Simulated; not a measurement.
# The cost of calculations on InCl3F

InCl3F has 5 atoms, and is taken here as neutral and with spin multiplicity 2. A geometry optimisation at the B3LYP-D4/def2-SVP level (94 basis functions) took 24 s, on 4 threads of an Arm Neoverse V2.

Neighbour distances at the start: In–Cl 2.41 Å, Cl–F 1.59 Å. No bond of normal length joins InCl2 and ClF, which come within 3.63 Å. Geometry optimisation, run with an electronic-structure code. Settings: def2-SVP (94 functions); unrestricted; core potential. B3LYP-D4 took 24 s on 4 threads of an Arm Neoverse V2. Result: energy −1670.20313 hartree, dipole 1.89 D.

Neighbour distances at the start: In–Cl 2.37 Å, Cl–F 1.57 Å. No bond of normal length joins InCl2 and ClF, which come within 3.64 Å. Geometry optimisation, computed with an electronic-structure code. Settings: def2-SVP (94 functions); unrestricted; core potential. HF took 18 s on 2 threads of an Arm Neoverse V2. Result: energy −1666.62440 hartree, dipole 1.86 D.

The B3LYP-D4 run was launched with `dft run input.yaml --threads 4 --pin off --max-ram 5120MiB --backend cpu --events-out ev --progress --plain --runs-dir out`.

Each time is the wall time of a single run on a shared host, where other jobs can slow it. The program was a development build of December 2026, and later builds may differ in speed. Unless noted, its times include a search for a lower state from other starts. The results hold for the settings shown, and need not be converged.
